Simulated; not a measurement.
# Timings for LiSi15C15: PBE, HSE06 and more

The system is a supercell of composition LiSi15C15 with a charge of +2 per cell. A run at the HSE06 level (31 atoms, 1×1×1 shifted k mesh) finished in 70 s, on 8 threads of an Intel Xeon at 2.5 GHz (Skylake/Cascade Lake), building on an earlier run. Every run below took under five minutes.

Cell: 31 atoms, edges of 7.586 Å, angles of 109.5°, 10.84 Å³ per atom. Single points with forces, computed with an electronic-structure code. Settings: a 1×1×1 shifted k mesh; spin-polarised; total moment held. Each run used 8 threads of an Intel Xeon at 2.5 GHz (Skylake/Cascade Lake).
- PBE (plane waves to 550 eV with PAW (an earlier set)): 9.3 s; gap 0.40 eV, largest force 0.009 eV/Å, net moment 1.00 μB
- r²SCAN (plane waves to 500 eV with PAW (an earlier set)): 13 s; gap 0.85 eV, largest force 0.474 eV/Å, net moment 1.00 μB
- HSE06 (plane waves to 420 eV with PAW (an earlier set); started from an earlier run; also populations, field gradients and analysis of states): 70 s; largest force 0.368 eV/Å

No ratio to PBE is drawn for r²SCAN or HSE06, since the runs differ in settings. At one k point in this cell, the results of HSE06 may be off.

The HSE06 run was launched with `dft run input.yaml --threads 8 --pin off --max-ram 19783MiB --backend cpu --events-out ev --progress --plain --runs-dir out`.

Each time is the wall time of a single run on a host shared with other jobs, which makes it rough. The program was a development build of December 2026, and later builds may differ in speed. With spin, its times can include a search for a lower state. Gaps lie between the cell's highest filled and lowest empty level on the k mesh. The 1×1×1 mesh is coarse, and a denser one would cost more. Some runs may not have reached the lowest state. Results belong to these settings; their convergence is not shown here.
